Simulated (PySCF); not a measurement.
# The cost of calculations on C4H11NSi

C4H11NSi (SMILES CN1CCC[SiH2]1) has 17 atoms, and is taken here as neutral and with spin multiplicity 1. An NMR calculation at the PBE0/pcSseg-1 level (164 basis functions) finished in 10 s in PySCF, on 1 thread of an AMD EPYC 9R45 (Zen 5).

Neighbour distances include: Si–N 1.74 Å, Si–C 1.89 Å, C–N 1.43 to 1.45 Å, C–C 1.53 to 1.54 Å. NMR calculations, computed with PySCF 2.14.0 (with in-house routines). Settings: pcSseg-1 (164 functions); density fitting. Each one ran with 1 thread of an AMD EPYC 9R45 (Zen 5).

| Method | Mean C shielding (ppm) | Mean H shielding (ppm) | HOMO–LUMO gap (eV) | Wall time | Notes |
| --- | --- | --- | --- | --- | --- |
| B97-2 | 150.8 | 28.85 | 6.75 | 9.8 s |  |
| PBE0 | 151.7 | 28.70 | 6.96 | 10 s | continuum solvent, cyclohexane |

No ratio is drawn from the two times, since the runs differ in settings.

Each time is the wall time of a single run on a shared host, where other jobs can slow it. The results hold for the settings shown, and need not be converged.
